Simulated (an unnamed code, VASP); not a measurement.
# The cost of calculations on Li32F33

The system is a supercell of composition Li32F33. A run at the HSE06 level (65 atoms, 1×1×1 shifted k mesh) needed 74 s in the unnamed code, on 8 threads of an AMD EPYC 9R45 (Zen 5).

Cell: 65 atoms, edges of 8.015 Å, angles of 90°, 7.92 Å³ per atom. Single points with forces, populations and analysis of states, computed with the unnamed code. Settings: a 1×1×1 shifted k mesh; spin-polarised; symmetry off. Each one ran with 8 threads of an AMD EPYC 9R45 (Zen 5).

| Method | Basis | Gap (eV) | Largest force (eV/Å) | Net moment (μB) | Wall time |
| --- | --- | --- | --- | --- | --- |
| r²SCAN | PAW, 500 eV | 2.32 | 0.244 | 1.00 | 18 s |
| HSE06 | PAW, 420 eV | 4.08 | 0.738 | 1.00 | 74 s |

No cost ratio is given, since the runs differ in settings.

Starting cell: 65 atoms, edges of 8.015 Å, angles of 90°, 7.92 Å³ per atom. Its atoms' positions may differ from those above. Relaxation of the atoms, computed with the unnamed code. Further output: populations and analysis of states. Settings: plane waves to 420 eV with PAW; a 1×1×1 shifted k mesh; spin-polarised; symmetry off. HSE06 took 28 s on one NVIDIA GB300 GPU and 8 threads of an Arm Neoverse V2. Result: gap 4.31 eV, net moment 1.00 μB.

Cell: 65 atoms, edges of 8.015 Å, angles of 90°, 7.92 Å³ per atom. Its atoms' positions may differ from those above. Single point with forces, stress and populations, run with VASP 6.6.1. Settings: plane waves to 650 eV with PAW (F, Li_sv); a 1×1×1 shifted k mesh; spin-polarised; symmetry off. PBEsol result: gap 1.34 eV, pressure 2.3 GPa, largest force 0.021 eV/Å, net moment 1.00 μB.

The HSE06 (single point) run was launched with `dft run in.yaml --threads 8 --pin off --max-ram 15200MiB --runs-dir r --events-out ev --progress --plain`.

Times are wall-clock times, each measured once on a host shared with other jobs, which makes it rough. Other jobs may have used the GPU too. The unnamed code was a development build of December 2026, and later builds may differ in speed. With spin, its times can include a search for a lower state. Gaps lie between the cell's highest filled and lowest empty level on the k mesh. The 1×1×1 mesh is coarse, and a denser one would cost more. The results hold for the settings shown, and need not be converged.
